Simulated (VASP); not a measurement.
A run of VASP 6.6.1 is set up as follows.

The input INCAR:

```
SYSTEM = YSb
PREC = Accurate ; ENCUT = 600
EDIFF = 1E-8 ; ISMEAR = 1
SIGMA = 0.25 ; LREAL = .FALSE.
LASPH = .TRUE. ; NELM = 100
ALGO = Normal ; ISIF = 3
LWAVE = .FALSE. ; LCHARG = .TRUE.
IBRION = 6 ; NFREE = 2
POTIM = 0.015 ; NSW = 1
KPAR = 4
```

KPOINTS

```
Automatic mesh
0
G
  22 22 22
  0 0 0
```

File POSCAR:

```
YSb
1.0
    0.0000000000      3.0822500000      3.0822500000
    3.0822500000      0.0000000000      3.0822500000
    3.0822500000      3.0822500000      0.0000000000
Y Sb
1 1
Direct
    0.5000000000      0.5000000000      0.5000000000
    0.0000000000      0.0000000000      0.0000000000
```

Potentials or basis: VASP PAW LDA potentials, release 64 (Y_sv, Sb).

Command:

```sh
$ cat potpaw_LDA.64/Y_sv/POTCAR potpaw_LDA.64/Sb/POTCAR > POTCAR
$ mpirun -np 4 vasp_std > vasp.out
```

**Question.** Estimate the elastic constants C11, C12, C44.

**Answer.** 140, 15, 25 GPa.

**Question.** Predict the Voigt bulk modulus.

**Answer.** 57 GPa.

**Question.** What does it give for the highest phonon frequency at Γ, LO-TO splitting left out?

**Answer.** 158 cm⁻¹.

Clamped-ion elastic tensor (GPa):
```
140  15  15   0   0   0
 15 140  15   0   0   0
 15  15 140   0   0   0
  0   0   0  25   0   0
  0   0   0   0  25   0
  0   0   0   0   0  25
```

Note on the elastic constants: the cell is under a tension of 3.1 GPa (a pressure of −3.1 GPa), the mean of the first three numbers on OUTCAR's first "in kB" line. By convention, VASP's IBRION = 6 tables give the curvature of the energy in logarithmic strain, while the moduli and stability follow from the slopes of stress against strain. In a stressed cell the two differ by the pressure in the nine constants of the upper-left block (C11, C12, …, C33). So 3.1 GPa was taken from those nine, and the others, such as C44, are unchanged. That makes C11 140 GPa in place of 143, and the Voigt bulk modulus 57 GPa in place of 60.

Caveat: the cell is under stress, which shifts elastic constants.

Timing: the LDA elastic-constant run behind this (2 atoms in its input) took 47 min (wall time) on 4 MPI ranks of AMD EPYC 9R45 (Zen 5). The host was shared with other jobs, which can slow a run.
